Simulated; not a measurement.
# Timings for C7H17GaO: PBE, PBE0 and more

C7H17GaO has 26 atoms, and is taken here with a charge of +1 and with spin multiplicity 2. A run at the PBE0-D4/def2-TZVP level (398 basis functions) took 82 s, on 4 threads of an Arm Neoverse V2. Every run below took under five minutes.

Neighbour distances include: Ga–O 1.82 Å, Ga–C 1.99 to 2.00 Å, C–O 1.42 Å, C–C 1.53 to 1.54 Å. Single points, run with an electronic-structure code. Settings: def2-TZVP (398 functions); unrestricted; no search from other starts. Each run used 4 threads of an Arm Neoverse V2.
- PBE-D4 (started from an earlier run): 21 s; energy −2276.16563 hartree
- LC-ωPBE (started from an earlier run): 62 s; energy −2276.41957 hartree
- PBE0-D4: 82 s; energy −2276.23761 hartree

No ratio to PBE-D4 is drawn for LC-ωPBE or PBE0-D4, because of different settings or a start from an earlier run.

The PBE0-D4 run was launched with `dft run in.yaml --threads 4 --pin off --events-out ev --progress --plain --max-ram 6963MiB`.

Times are wall-clock times, each measured once on a shared host, where other jobs can slow it. The times of the program are those of a development build of December 2026. Results belong to these settings; their convergence is not shown here.
